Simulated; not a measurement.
Timings for YAl47N48: PBEsol and HSE06

The system is a supercell of composition YAl47N48 with a charge of +1 per cell. A relaxation of the atoms at the HSE06 level (96 atoms, 1×1×1 shifted k mesh) finished in 2.3 min, on one NVIDIA GB300 GPU and 8 threads of an Arm Neoverse V2. Every run below took under five minutes.

Starting cell: 96 atoms, edges of 9.341, 10.787 and 9.967 Å, angles of 90°, 10.46 Å³ per atom. Relaxation of the atoms, computed with an electronic-structure code. Further output: populations and analysis of states. Settings: plane waves to 420 eV with PAW; a 1×1×1 shifted k mesh; spin-polarised; symmetry off. HSE06 took 2.3 min on one NVIDIA GB300 GPU and 8 threads of an Arm Neoverse V2. Result: gap 1.27 eV, net moment 1.00 μB.

At one k point in this cell, the results of HSE06 may be off.

Starting cell: 96 atoms, edges of 9.341, 10.787 and 9.967 Å, angles of 90°, 10.46 Å³ per atom. Its atoms' positions may differ from those above. Relaxation of the atoms, run with an electronic-structure code. Further output: populations. Settings: plane waves to 420 eV with PAW; a 1×1×1 shifted k mesh; spin-polarised; symmetry off. PBEsol took 12 s on one NVIDIA GB300 GPU and 8 threads of an Arm Neoverse V2. Result: gap 0.10 eV, net moment 1.00 μB.

The HSE06 run was launched with:
    dft run in.yaml --threads 8 --pin off --max-ram 118750MiB --runs-dir r --events-out ev --progress --plain --backend cuda --devices 0,

Each time is the wall time of a single run on a host shared with other jobs, which makes it rough. Other jobs may have used the GPU too. The program was a development build of December 2026, and later builds may differ in speed. With spin, its times can include a search for a lower state. Gaps lie between the cell's highest filled and lowest empty level on the k mesh. The results hold for the settings shown, and need not be converged.
